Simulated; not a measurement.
# How long does r²SCAN take for TaVN2?

The system is a crystal of composition TaVN2. A relaxation of cell and atoms at the r²SCAN level (4 atoms, 9×9×6 k mesh) needed 3.2 min, on 2 threads of an Intel Xeon at 2.5 GHz (Skylake/Cascade Lake). Every run below took under five minutes.

Starting cell: 4 atoms, space group P4/mmm, edges of 3.050, 3.050 and 4.296 Å, angles of 90°, 9.99 Å³ per atom. Relaxations of cell and atoms, run with an electronic-structure code. Settings: a 9×9×6 k mesh; spin-polarised. Each run used 2 threads of an Intel Xeon at 2.5 GHz (Skylake/Cascade Lake).
- LDA (plane waves to 420 eV with PAW): 3.5 min; relaxed volume 9.41 Å³/atom, no gap, net moment 0.00 μB
- PBE (plane waves to 420 eV with PAW): 1.7 min; relaxed volume 9.96 Å³/atom, no gap, net moment 1.13 μB
- r²SCAN (plane waves to 500 eV with PAW): 3.2 min; relaxed volume 10.05 Å³/atom, no gap, net moment 2.09 μB

No ratio to PBE is drawn for r²SCAN, since the runs differ in settings.

The r²SCAN run was launched with `dft run input.yaml --threads 2 --pin off --max-ram 5632MiB --backend cpu --events-out ev --progress --plain --runs-dir out`.

Times are wall-clock times, each measured once on a host shared with other jobs, which makes it rough. The program was a development build of December 2026, and later builds may differ in speed. With spin, its times can include a search for a lower state. Some runs may not have reached the lowest state. The results hold for the settings shown, and need not be converged.
